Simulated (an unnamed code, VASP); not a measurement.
# The cost of calculations on Ni2Si4

The system is a slab of composition Ni2Si4. A run at the r²SCAN+rVV10 level (6 atoms, 12×12×1 k mesh) took 15 s in the unnamed code, on 4 threads of an AMD EPYC 9R45 (Zen 5).

Starting cell: 6 atoms, edges of 3.867, 3.867 and 30.625 Å, angles of 90°, 90° and 120°. Relaxation of the atoms, run with VASP 6.6.1. Settings: plane waves to 520 eV with PAW (Ni, Si); a 10×10×1 k mesh; no spin polarisation; PBE. Result: no gap.

Another structure of this composition: 6 atoms, edges of 3.920, 3.920 and 28.385 Å, angles of 90°, 90° and 120°. Single point with forces and fields on a grid, computed with the unnamed code. Settings: plane waves to 500 eV with PAW (an earlier set); a 12×12×1 k mesh; no spin polarisation. r²SCAN+rVV10 took 15 s on 4 threads of an AMD EPYC 9R45 (Zen 5). Result: no gap, largest force 0.137 eV/Å.

The r²SCAN+rVV10 run was launched with `dft run input.yaml --threads 4 --pin off --max-ram 11264MiB --backend cpu --events-out ev --progress --plain --runs-dir out`.

Each time is the wall time of a single run on a host shared with other jobs, which makes it rough. The unnamed code was a development build of December 2026, and later builds may differ in speed. The results hold for the settings shown, and need not be converged.
